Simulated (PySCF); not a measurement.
# What mPW1PW91 and PBE0 cost for C6H8N2OSi

C6H8N2OSi (SMILES N#CC1(C#N)COCC[SiH2]1) has 18 atoms, and is taken here as neutral and with spin multiplicity 1. An NMR calculation at the PBE0/pcSseg-1 level (217 basis functions) needed 79 s in PySCF, on 1 thread of an Arm Neoverse N1. Every run below took under five minutes.

Neighbour distances include: Si–C 1.88 to 1.95 Å, C–O 1.38 to 1.41 Å, C–N 1.16 Å, C–C 1.45 to 1.57 Å. NMR calculations, run with PySCF 2.14.0 (with in-house routines). Settings: pcSseg-1 (217 functions); density fitting. Each one ran with 1 thread of an Arm Neoverse N1.
- PBE0 (continuum solvent, tetrahydrofuran): 79 s; mean C shielding 116.0 ppm, mean H shielding 27.76 ppm, HOMO–LUMO gap 7.72 eV
- mPW1PW91: 77 s; mean C shielding 116.3 ppm, mean H shielding 28.01 ppm, HOMO–LUMO gap 8.01 eV

No cost ratio is given, since the runs differ in settings.

Times are wall-clock times, each measured once on a shared host, where other jobs can slow it. Results belong to these settings; their convergence is not shown here.
